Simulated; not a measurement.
# What PBE and PBE0 cost for P5

P5 has 5 atoms, and is taken here as neutral and with spin multiplicity 2. A run at the PBE0-D4/def2-TZVP level (185 basis functions) finished in 4.4 s, on 4 threads of an Arm Neoverse V2. Every run below took under ten seconds.

Neighbour distances: P–P 2.22 to 2.35 Å. Single points, computed with an electronic-structure code. Settings: def2-TZVP (185 functions); unrestricted; no search from other starts. Hardware for each run: 4 threads of an Arm Neoverse V2.

| Method | Energy (hartree) | Wall time | Notes |
| --- | --- | --- | --- |
| PBE-D4 | −1706.07309 | 2.6 s | started from an earlier run |
| r²SCAN-D4 | −1706.69805 | 7.0 s | started from an earlier run |
| PBE0-D4 | −1706.19448 | 4.4 s |  |

No ratio to PBE-D4 is drawn for r²SCAN-D4 or PBE0-D4, because of different settings or a start from an earlier run.

The PBE0-D4 run was launched with `dft run in.yaml --threads 4 --pin off --events-out ev --progress --plain --max-ram 8704MiB`.

Each time is the wall time of a single run on a shared host, where other jobs can slow it. The times of the program are those of a development build of December 2026. The results hold for the settings shown, and need not be converged.
